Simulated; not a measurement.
# The cost of calculations on Mg2Si

Mg2Si has 3 atoms, and is taken here with a charge of +1 and with spin multiplicity 2. A run at the CCSD(T)/def2-TZVPP level (106 basis functions) finished in 7.0 s, on 4 threads of an Arm Neoverse V1, building on an earlier run.

Neighbour distances: Mg–Si 2.52 Å, Mg–Mg 3.52 Å. Single points, run with an electronic-structure code. Settings: unrestricted. Each one ran with 4 threads of an Arm Neoverse V1.
- PBE-D4 (def2-TZVP, 101 functions; no search from other starts; started from an earlier run): 1.2 s; energy −688.98523 hartree
- r²SCAN-D4 (def2-TZVP, 101 functions; no search from other starts; started from an earlier run): 6.0 s; energy −689.28317 hartree
- PBE0-D4 (def2-TZVP, 101 functions): 2.5 s; energy −689.03982 hartree
- CCSD(T) (def2-TZVPP, 106 functions; 7 frozen orbitals; no search from other starts; started from an earlier run): 7.0 s; energy −688.39654 hartree, correlation energy −0.49478 hartree

No ratio to PBE-D4/def2-TZVP is drawn for r²SCAN-D4/def2-TZVP, PBE0-D4/def2-TZVP or CCSD(T)/def2-TZVPP, because of different settings or a start from an earlier run. ⟨S²⟩ of the unrestricted determinant reaches 1.79, against 0.75 for a pure spin state. The T1 diagnostic reaches 0.068, so coupled cluster is less dependable here than usual.

The CCSD(T)/def2-TZVPP run was launched with `dft run in.yaml --threads 4 --pin off --events-out ev --progress --plain --max-ram 3916MiB`.

Each time is the wall time of a single run on a host shared with other jobs, which makes it rough. The times of the program are those of a development build of December 2026. Unless noted, its times include a search for a lower state from other starts. Results belong to these settings; their convergence is not shown here.
